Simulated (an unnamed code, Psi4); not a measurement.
# How long does CCSD(T) take for CH4NSi?

CH4NSi has 7 atoms, and is taken here with a charge of −1 and with spin multiplicity 1. A run at the CCSD(T)/def2-TZVPPD level (190 basis functions) finished in 40 s in the unnamed code, on 2 threads of a virtual AMD Turin.

Neighbour distances include: Si–C 1.91 Å, C–N 1.29 Å, Si–H 1.53 to 1.54 Å, N–H 1.02 Å. Single points, computed with the unnamed code. Settings: def2-TZVPPD (190 functions). Hardware for each run: 2 threads of a virtual AMD Turin.

| Method | Energy (hartree) | Correlation energy (hartree) | HOMO–LUMO gap (eV) | Wall time | Notes |
| --- | --- | --- | --- | --- | --- |
| PBE-D4 | −384.52042 | – | – | 3.3 s |  |
| r²SCAN-D4 | −384.69846 | – | – | 3.9 s |  |
| B3LYP-D4 | −384.81899 | – | – | 2.5 s |  |
| PBE0-D4 | −384.54739 | – | 4.60 | 2.3 s |  |
| ωB97M-V | −384.71541 | – | – | 9.1 s |  |
| CCSD(T) | −384.13963 | −0.56496 | – | 40 s | 7 frozen orbitals |

At the same numerical settings on the same kind of machine, r²SCAN-D4 took about 1.2 times as long as PBE-D4, ωB97M-V about 2.8 times and CCSD(T) about 12 times.

Another geometry was used too. Neighbour distances include: Si–C 1.83 Å, C–N 1.29 Å, Si–H 1.45 Å, N–H 1.02 Å. Single points, computed with Psi4 1.11. Settings: def2-SVPD (96 functions).

| Method | Energy (hartree) | HOMO–LUMO gap (eV) |
| --- | --- | --- |
| PBE | −384.27157 | 2.39 |
| TPSS | −384.58092 | 2.57 |
| M06-2X | −384.46596 | 4.75 |

No ratio to PBE is drawn for TPSS or M06-2X, since the runs differ in hardware or settings. The highest filled level lies above zero in at least one run, where the extra charge is then held only by the finite basis.

The CCSD(T)/def2-TZVPPD run was launched with `dft run in.yaml --threads 2 --pin off --events-out ev --progress --plain --max-ram 4352MiB`.

Times are wall-clock times, each measured once on a host shared with other jobs, which makes it rough. The times of the unnamed code are those of a development build of December 2026. Unless noted, its times include a search for a lower state from other starts. The results hold for the settings shown, and need not be converged.
